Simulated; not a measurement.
# The cost of calculations on CH5AlSe2

CH5AlSe2 has 9 atoms, and is taken here as neutral and with spin multiplicity 1. A run at the r²SCAN-D4/def2-SVP level (121 basis functions) took 2.9 s, on 2 threads of an Intel Xeon Platinum 8488C (Sapphire Rapids). Every run below took under ten seconds.

Neighbour distances include: Al–Se 2.31 Å, C–Se 1.74 Å, Se–H 1.44 Å, Al–H 1.53 to 1.54 Å. No bond of normal length joins CH2Se and AlH3Se, which come within 2.51 Å. Single points, run with an electronic-structure code. Hardware for each run: 2 threads of an Intel Xeon Platinum 8488C (Sapphire Rapids).
- r²SCAN-D4 (def2-SVP, 121 functions; no search from other starts): 2.9 s; energy −5085.85002 hartree
- HF (STO-3G, 55 functions): 0.85 s; energy −5026.38402 hartree

No ratio is drawn from the two times, since the runs differ in settings.

The r²SCAN-D4/def2-SVP run was launched with `dft run input.yaml --threads 2 --pin off --max-ram 4350MiB --events-out events.jsonl --progress --plain --runs-dir runs`.

Times are wall-clock times, each measured once on a host shared with other jobs, which makes it rough. The times of the program are those of a development build of December 2026. Unless noted, its times include a search for a lower state from other starts. The results hold for the settings shown, and need not be converged.
